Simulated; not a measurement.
# Timings for NaIn15O23: PBE, HSE06 and more

The system is a supercell of composition NaIn15O23 with a charge of +1 per cell. A run at the HSE06 level (39 atoms, 1×1×1 shifted k mesh) took 4.9 min, on 8 threads of an AMD EPYC 7R43 (Zen 3), building on an earlier run. Every run below took under ten minutes.

Cell: 39 atoms, edges of 8.910 Å, angles of 109.5°, 13.96 Å³ per atom. Single points with forces, run with an electronic-structure code. Settings: a 1×1×1 shifted k mesh; spin-polarised; total moment held. Each one ran with 8 threads of an AMD EPYC 7R43 (Zen 3).

| Method | Basis | Gap (eV) | Largest force (eV/Å) | Net moment (μB) | Wall time | Notes |
| --- | --- | --- | --- | --- | --- | --- |
| PBE | PAW (an earlier set), 550 eV | 0.04 | 0.026 | 1.00 | 26 s |  |
| r²SCAN | PAW (an earlier set), 500 eV | 0.08 | 0.216 | 1.00 | 32 s |  |
| HSE06 | PAW (an earlier set), 420 eV | 0.63 | 1.057 | 1.00 | 4.9 min | started from an earlier run; also populations, field gradients and analysis of states |

No ratio to PBE is drawn for r²SCAN or HSE06, since the runs differ in settings. At one k point in this cell, the results of HSE06 may be off.

The HSE06 run was launched with `dft run input.yaml --threads 8 --pin off --max-ram 18841MiB --backend cpu --events-out ev --progress --plain --runs-dir out`.

Times are wall-clock times, each measured once on a shared host, where other jobs can slow it. The program was a development build of December 2026, and later builds may differ in speed. With spin, its times can include a search for a lower state. Gaps lie between the cell's highest filled and lowest empty level on the k mesh. The 1×1×1 mesh is coarse, and a denser one would cost more. Results belong to these settings; their convergence is not shown here.
